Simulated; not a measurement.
# Timings for ZnSiN2H6O: PBE and PBE0

ZnSiN2H6O (SMILES N[SiH](N)[Zn][OH]) has 11 atoms, and is taken here as neutral and with spin multiplicity 1. A geometry optimisation at the PBE0-D4/def2-SVP level (121 basis functions) finished in 32 s, on 2 threads of an AMD EPYC 9R45 (Zen 5).

Neighbour distances at the start include: Zn–Si 2.52 Å, Zn–O 1.98 Å, Si–N 1.74 to 1.77 Å, Si–H 1.44 Å. Geometry optimisations, run with an electronic-structure code. Settings: def2-SVP (121 functions).
- PBE: 49 s on 2 threads of an Arm Neoverse V2; energy −2256.15823 hartree, dipole 2.23 D
- PBE0-D4: 32 s on 2 threads of an AMD EPYC 9R45 (Zen 5); energy −2256.22877 hartree, dipole 2.38 D

No cost ratio is given, since the runs differ in hardware and settings.

The PBE0-D4 run was launched with `dft run input.yaml --threads 2 --pin off --max-ram 3072MiB --backend cpu --events-out ev --progress --plain --runs-dir out`.

Each time is the wall time of a single run on a shared host, where other jobs can slow it. The times of the program are those of a development build of December 2026. Unless noted, its times include a search for a lower state from other starts. The results hold for the settings shown, and need not be converged.
